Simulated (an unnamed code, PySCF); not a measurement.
# C4H14N2Si at 12 levels of theory: results, times and hardware

C4H14N2Si (SMILES CN(C)[SiH2]N(C)C) has 21 atoms, and is taken here as neutral and with spin multiplicity 1. A run at the CCSD(T)/def2-SVP level (172 basis functions) finished in 37 s in the unnamed code, on 8 threads of an Arm Neoverse V2.

Neighbour distances: Si–N 1.73 Å, C–N 1.44 Å, Si–H 1.50 Å, C–H 1.10 to 1.11 Å. Single points, computed with the unnamed code. Settings: def2-SVP (172 functions). Hardware for each run: 8 threads of an Arm Neoverse V2.

| Method | Energy (hartree) | Correlation energy (hartree) | Wall time | Notes |
| --- | --- | --- | --- | --- |
| PBE | −559.05605 | – | 1.1 s |  |
| SVWN5 | −556.00107 | – | 0.70 s |  |
| r²SCAN | −559.38311 | – | 2.2 s |  |
| HF | −557.18840 | – | 0.56 s |  |
| B3LYP | −559.60301 | – | 1.4 s |  |
| PBE0-D4 | −559.14958 | – | 1.3 s |  |
| ωB97M-V | −559.40330 | – | 5.7 s |  |
| B2PLYP | −559.13649 | – | 2.5 s | 11 frozen orbitals |
| MP2 | −558.20664 | −1.01821 | 1.1 s | 11 frozen orbitals |
| RPA@PBE | −558.83838 | −1.71050 | 2.3 s | 11 frozen orbitals |
| CCSD(T) | −558.33019 | −1.14177 | 37 s | 11 frozen orbitals |

At the same numerical settings on the same kind of machine, ωB97M-V took about 5.1 times as long as PBE, B2PLYP about 2.2 times and MP2 about as long. No ratio to PBE is drawn for RPA@PBE or CCSD(T), since the runs differ in settings. MP2 gives 89 % of the correlation energy of CCSD(T).

Another geometry was used too. Neighbour distances: Si–N 1.71 Å, C–N 1.44 Å, Si–H 1.49 Å, C–H 1.09 to 1.10 Å. Single points, computed with PySCF 2.14.0. Settings: def2-SVP (172 functions).

| Method | Energy (hartree) | HOMO–LUMO gap (eV) | Dipole (D) | Notes |
| --- | --- | --- | --- | --- |
| PBE | −559.05298 | 5.56 | 0.96 |  |
| r²SCAN | −559.38179 | 6.37 | 0.97 |  |
| ωB97X | −559.50700 | 12.12 | 0.90 |  |
| B2PLYP | −559.13550 | – | – | 11 frozen orbitals |

The CCSD(T) run was launched with `dft run job.yaml --threads 8 --pin off --max-ram 17400MiB --events-out events.jsonl --progress --plain --runs-dir runs`.

Times are wall-clock times, each measured once on a host shared with other jobs, which makes it rough. The unnamed code was a development build of December 2026, and later builds may differ in speed. Unless noted, its times include a search for a lower state from other starts. The results hold for the settings shown, and need not be converged.
